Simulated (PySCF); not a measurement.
# C6H9NO at 2 levels of theory: results, times and hardware

C6H9NO (SMILES CC1=CC1N(C)C=O) has 17 atoms, and is taken here as neutral and with spin multiplicity 1. An NMR calculation at the PBE0/pcSseg-1 level (181 basis functions) finished in 42 s in PySCF, on 1 thread of an Arm Neoverse N1. Every run below took under five minutes.

Neighbour distances: C–O 1.21 Å, C–N 1.34 to 1.45 Å, C–C 1.30 to 1.50 Å, C–H 1.06 to 1.11 Å. NMR calculations with field gradients, computed with PySCF 2.14.0 (with in-house routines). Settings: pcSseg-1 (181 functions); density fitting. Hardware for each run: 1 thread of an Arm Neoverse N1.

| Method | Mean C shielding (ppm) | Mean H shielding (ppm) | HOMO–LUMO gap (eV) | Wall time | Notes |
| --- | --- | --- | --- | --- | --- |
| OPBE | 110.8 | 27.87 | 4.36 | 68 s | also a triplet excitation |
| PBE0 | 106.3 | 27.90 | 6.82 | 42 s |  |

No ratio is drawn from the two times, since the runs differ in settings.

Times are wall-clock times, each measured once on a shared host, where other jobs can slow it. Results belong to these settings; their convergence is not shown here.
